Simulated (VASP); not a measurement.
# The cost of calculations on Cs2ThSi3O9

The system is a periodic cell of composition Cs2ThSi3O9. A run at the r²SCAN level (30 atoms, 3×3×2 k mesh) took 38 min in VASP, with 4 MPI ranks on an Intel Xeon Platinum 8375C (Ice Lake).

Cell: 30 atoms, space group P6_3/m, edges of 7.474, 7.474 and 10.674 Å, angles of 90°, 90° and 120°, 17.21 Å³ per atom. Single points with forces and stress, run with VASP 6.6.1. Settings: a 3×3×2 k mesh; no spin polarisation.

| Method | Basis | Gap (eV) | Pressure (GPa) | Largest force (eV/Å) | Wall time | Hardware | Notes |
| --- | --- | --- | --- | --- | --- | --- | --- |
| PBE | PAW (Cs_sv, O, Si, Th), 600 eV | 4.88 | 2.1 | 0.041 | 16 min | 1 MPI rank, Intel Xeon |  |
| r²SCAN | PAW (Cs_sv, O, Si, Th), 800 eV | 5.48 | −0.9 | 0.449 | 38 min | 4 MPI ranks, Intel Xeon Platinum 8375C (Ice Lake) | also field gradients |
| r²SCAN | PAW (Cs_sv, O, Si, Th), 800 eV | 5.48 | −0.9 | 0.449 | 4.0 min | 1 × NVIDIA H100 + 4 MPI ranks, AMD EPYC 7R13 (Zen 3) | also field gradients |

No ratio to PBE is drawn for r²SCAN (CPU) or r²SCAN (GPU), since the runs differ in hardware and settings. The times of r²SCAN (CPU) and r²SCAN (GPU) include a first step with PBE, which took 11 min and 91 s. A busy host probably lengthened the run of r²SCAN (GPU).

Each step of the r²SCAN (CPU) run was launched with `mpirun -np 4 vasp_std > vasp.out`.

Times are wall-clock times, each measured once on a host shared with other jobs, which makes it rough. Other jobs may have used the GPU too. Gaps are read on the k mesh, which can miss the band edges. Results belong to these settings; their convergence is not shown here.
